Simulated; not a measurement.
# The cost of calculations on CH6MoN2O2

CH6MoN2O2 (SMILES C[O][Mo](=[NH])(=[NH])[OH]) has 12 atoms, and is taken here as neutral and with spin multiplicity 1. A run at the CCSD(T)/def2-SVP level (131 basis functions) took 29 s, on 4 threads of an Arm Neoverse V2. Every run below took under a minute.

Neighbour distances include: Mo–O 1.87 to 1.90 Å, Mo–N 1.73 Å, C–O 1.40 Å, O–H 0.96 Å. Single points, run with an electronic-structure code. Settings: core potential. Hardware for each run: 4 threads of an Arm Neoverse V2.

| Method | Basis | Energy (hartree) | Correlation energy (hartree) | HOMO–LUMO gap (eV) | Dipole (D) | Wall time | Notes |
| --- | --- | --- | --- | --- | --- | --- | --- |
| LDA | def2-TZVPP (295 functions) | −367.68041 | – | 4.22 | – | 1.7 s |  |
| BLYP-D4 | def2-TZVPP (295 functions) | −370.06708 | – | 4.20 | – | 3.1 s |  |
| B97M-V | def2-TZVPP (295 functions) | −370.05671 | – | 4.69 | – | 15 s |  |
| r²SCAN-D4 | def2-TZVPP (295 functions) | −370.00963 | – | 4.59 | 1.28 | 7.0 s | also forces |
| HSE06-D4 | def2-TZVPP (295 functions) | −369.74949 | – | 5.59 | – | 4.6 s |  |
| PBE0-D4 | def2-TZVPP (295 functions) | −369.76469 | – | 6.36 | – | 4.2 s |  |
| r²SCAN0-D4 | def2-TZVPP (295 functions) | −369.88209 | – | 6.61 | – | 7.0 s |  |
| PBE-QIDH | def2-TZVPP (295 functions) | −369.65532 | – | – | – | 9.5 s | 5 frozen orbitals |
| MP2 | def2-TZVPP (295 functions) | −369.35746 | −1.69712 | – | – | 6.0 s | 5 frozen orbitals |
| RPA@PBE | def2-TZVPP (295 functions) | −370.02955 | −2.46398 | – | – | 9.5 s | 5 frozen orbitals |
| CCSD(T) | def2-SVP (131 functions) | −368.60015 | −1.33992 | – | – | 29 s | 5 frozen orbitals |

With matching settings and hardware, PBE-QIDH/def2-TZVPP took about 5.6 times as long as LDA/def2-TZVPP, MP2/def2-TZVPP about 3.5 times and RPA@PBE/def2-TZVPP about 5.6 times. No ratio to LDA/def2-TZVPP is drawn for r²SCAN-D4/def2-TZVPP or CCSD(T)/def2-SVP, since the runs differ in settings.

The CCSD(T)/def2-SVP run was launched with `dft run in.yaml --threads 4 --pin off --events-out ev --progress --plain --max-ram 11315MiB`.

Times are wall-clock times, each measured once on a host shared with other jobs, which makes it rough. The times of the program are those of a development build of December 2026. Unless noted, its times include a search for a lower state from other starts. Results belong to these settings; their convergence is not shown here.
